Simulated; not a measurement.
# How long does PBE0 take for CHBClGa?

CHBClGa (SMILES ClB=[CH][Ga]) has 5 atoms, and is taken here as neutral and with spin multiplicity 3, which need not be its ground state. A run at the PBE0/def2-TZVPD level (183 basis functions) took 8.4 s, on 1 thread of an AMD EPYC 9R45 (Zen 5).

Neighbour distances: Ga–C 2.02 Å, B–Cl 1.70 Å, B–C 1.37 Å, C–H 1.09 Å. Single point, run with an electronic-structure code. Settings: def2-TZVPD (183 functions); unrestricted. PBE0 took 8.4 s on 1 thread of an AMD EPYC 9R45 (Zen 5). Result: energy −2448.06166 hartree.

Another geometry was used too. Neighbour distances: Ga–C 2.12 Å, B–Cl 1.67 Å, B–C 1.37 Å, C–H 1.08 Å. Single point, run with an electronic-structure code. Settings: def2-SVP (83 functions); unrestricted; no search from other starts. r²SCAN-D4 took 1.7 s on 1 thread of an AMD EPYC 9R45 (Zen 5). Result: energy −2447.98917 hartree.

The PBE0/def2-TZVPD run was launched with `dft run input.yaml --threads 1 --pin off --max-ram 2610MiB --events-out events.jsonl --progress --plain --runs-dir runs`.

Each time is the wall time of a single run on a host shared with other jobs, which makes it rough. The program was a development build of December 2026, and later builds may differ in speed. Unless noted, its times include a search for a lower state from other starts. The results hold for the settings shown, and need not be converged.
